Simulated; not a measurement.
# What PBEsol and PBE0 cost for CH5FMoO4

CH5FMoO4 (SMILES C[O][Mo](=[O])([OH])([OH])[F]) has 12 atoms, and is taken here as neutral and with spin multiplicity 3, which need not be its ground state. A run at the PBE0/def2-TZVPD level (322 basis functions) finished in 71 s, on 4 threads of a virtual AMD Turin. Every run below took under five minutes.

Neighbour distances include: Mo–F 1.90 Å, Mo–O 1.66 to 1.91 Å, C–O 1.40 Å, O–H 0.96 Å. Single points, run with an electronic-structure code. Settings: def2-TZVPD (322 functions); unrestricted; core potential. Hardware for each run: 4 threads of a virtual AMD Turin.
- PBEsol (also forces): 52 s; energy −508.35816 hartree, dipole 4.20 D
- PBE0: 71 s; energy −509.83122 hartree

No ratio is drawn from the two times, since the runs differ in settings.

The PBE0 run was launched with `dft run in.yaml --threads 4 --pin off --events-out ev --progress --plain --max-ram 11315MiB`.

Each time is the wall time of a single run on a host shared with other jobs, which makes it rough. The times of the program are those of a development build of December 2026. Unless noted, its times include a search for a lower state from other starts. The results hold for the settings shown, and need not be converged.
